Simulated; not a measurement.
# C2H3NSe at 11 levels of theory: results, times and hardware

C2H3NSe (SMILES [SeH]C1=NC1) has 7 atoms, and is taken here as neutral and with spin multiplicity 1. A run at the CCSD(T)/def2-TZVPP level (183 basis functions) took 83 s, on 2 threads of an Arm Neoverse V1. Every run below took under five minutes.

Neighbour distances include: C–Se 1.86 Å, C–N 1.25 to 1.52 Å, C–C 1.44 Å, Se–H 1.47 Å. Single points, computed with an electronic-structure code. Each run used 2 threads of an Arm Neoverse V1.

| Method | Basis | Energy (hartree) | Correlation energy (hartree) | HOMO–LUMO gap (eV) | Dipole (D) | Wall time | Notes |
| --- | --- | --- | --- | --- | --- | --- | --- |
| BLYP-D4 | def2-TZVPP (183 functions) | −2534.29767 | – | 4.66 | – | 2.0 s |  |
| revPBE-D4 | def2-TZVPP (183 functions) | −2534.08172 | – | 4.76 | – | 2.0 s |  |
| B97M-V | def2-TZVPP (183 functions) | −2533.84917 | – | 5.24 | – | 11 s |  |
| r²SCAN-D4 | def2-TZVPP (183 functions) | −2534.20602 | – | 5.21 | 2.77 | 5.5 s | also forces |
| HSE06-D4 | def2-TZVPP (183 functions) | −2533.85157 | – | 6.00 | – | 3.6 s |  |
| LC-ωPBE | def2-TZVPP (183 functions) | −2533.86879 | – | 11.69 | – | 2.7 s |  |
| PBE0-D4 | def2-TZVPP (183 functions) | −2533.85587 | – | 6.78 | – | 3.3 s |  |
| PBE-QIDH | def2-TZVPP (183 functions) | −2533.50924 | – | – | – | 6.0 s | 12 frozen orbitals |
| MP2 | aug-cc-pVTZ (266 functions) | −2554.67901 | −0.86708 | – | – | 29 s | no frozen orbitals; scalar-relativistic; also forces |
| RPA@PBE | def2-TZVPP (183 functions) | −2532.91506 | −1.22618 | – | – | 5.5 s | 12 frozen orbitals |
| CCSD(T) | def2-TZVPP (183 functions) | −2532.58110 | −0.84359 | – | – | 83 s | 12 frozen orbitals |

With matching settings and hardware, PBE-QIDH/def2-TZVPP took about 2.9 times as long as BLYP-D4/def2-TZVPP, RPA@PBE/def2-TZVPP about 2.7 times and CCSD(T)/def2-TZVPP about 40 times. No ratio to BLYP-D4/def2-TZVPP is drawn for r²SCAN-D4/def2-TZVPP or MP2/aug-cc-pVTZ, since the runs differ in settings.

The CCSD(T)/def2-TZVPP run was launched with `dft run in.yaml --threads 2 --pin off --events-out ev --progress --plain --max-ram 4352MiB`.

Times are wall-clock times, each measured once on a host shared with other jobs, which makes it rough. The program was a development build of December 2026, and later builds may differ in speed. Unless noted, its times include a search for a lower state from other starts. The results hold for the settings shown, and need not be converged.
